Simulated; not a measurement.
CH4ClGeO2 at 8 levels of theory: results, times and hardware

CH4ClGeO2 (SMILES C[O][Ge]([OH])[Cl]) has 9 atoms, and is taken here as neutral and with spin multiplicity 2. A run at the CCSD(T)/def2-TZVPP level (239 basis functions) needed 10 s, on one NVIDIA H100 GPU and 2 threads of an AMD EPYC 7R13 (Zen 3).

Neighbour distances include: Ge–Cl 2.17 Å, Ge–O 1.77 to 1.78 Å, C–O 1.41 Å, O–H 0.96 Å. Single points, computed with an electronic-structure code. Settings: unrestricted.

Method     Basis                       Energy (hartree)  Correlation energy (hartree)  Dipole (D)  Wall time  Hardware                                            Notes
PBE-D4     def2-TZVPP (239 functions)  −2727.61033       –                             2.44        6.5 s      2 threads, AMD EPYC 7R13 (Zen 3)                    also forces
r²SCAN-D4  def2-TZVPP (239 functions)  −2728.18427       –                             2.49        13 s       2 threads, AMD EPYC 7R13 (Zen 3)                    also forces
B3LYP-D4   def2-TZVPP (239 functions)  −2728.38996       –                             2.49        12 s       2 threads, AMD EPYC 7R13 (Zen 3)                    also forces
PBE0-D4    def2-TZVPP (239 functions)  −2727.69930       –                             –           10 s       2 threads, AMD EPYC 7R13 (Zen 3)
ωB97M-V    def2-TZVPP (239 functions)  −2728.11191       –                             2.46        30 s       2 threads, AMD EPYC 7R13 (Zen 3)                    also forces
B2PLYP     def2-TZVPP (239 functions)  −2727.68589       –                             –           15 s       2 threads, AMD EPYC 7R13 (Zen 3)                    17 frozen orbitals
MP2        def2-QZVPP (450 functions)  −2726.41254       −1.39969                      –           4.6 s      1 × NVIDIA H100 + 2 threads, AMD EPYC 7R13 (Zen 3)  17 frozen orbitals
CCSD(T)    def2-TZVPP (239 functions)  −2726.08690       −1.13821                      –           10 s       1 × NVIDIA H100 + 2 threads, AMD EPYC 7R13 (Zen 3)  17 frozen orbitals

No ratio to PBE-D4/def2-TZVPP is drawn for the higher levels, because of different hardware or settings or searches for a lower state.

Neighbour distances at the start include: Ge–Cl 2.21 Å, Ge–O 1.78 to 1.85 Å, C–O 1.40 Å, O–H 0.96 Å. Geometry optimisation, computed with an electronic-structure code. Settings: def2-TZVP (202 functions); unrestricted. PBE0-D4 took 21 s on one NVIDIA H100 GPU and 2 threads of an AMD EPYC 7R13 (Zen 3). Result: energy −2727.69665 hartree, dipole 2.51 D.

The CCSD(T)/def2-TZVPP run was launched with:
    dft run in.yaml --threads 2 --pin off --events-out ev --progress --plain --max-ram 20480MiB --backend cuda --devices 0, --max-vram 18GiB

Times are wall-clock times, each measured once on a shared host, where other jobs can slow it. Other jobs may have used the GPU too. The program was a development build of December 2026, and later builds may differ in speed. Unless noted, its times include a search for a lower state from other starts. Results belong to these settings; their convergence is not shown here.
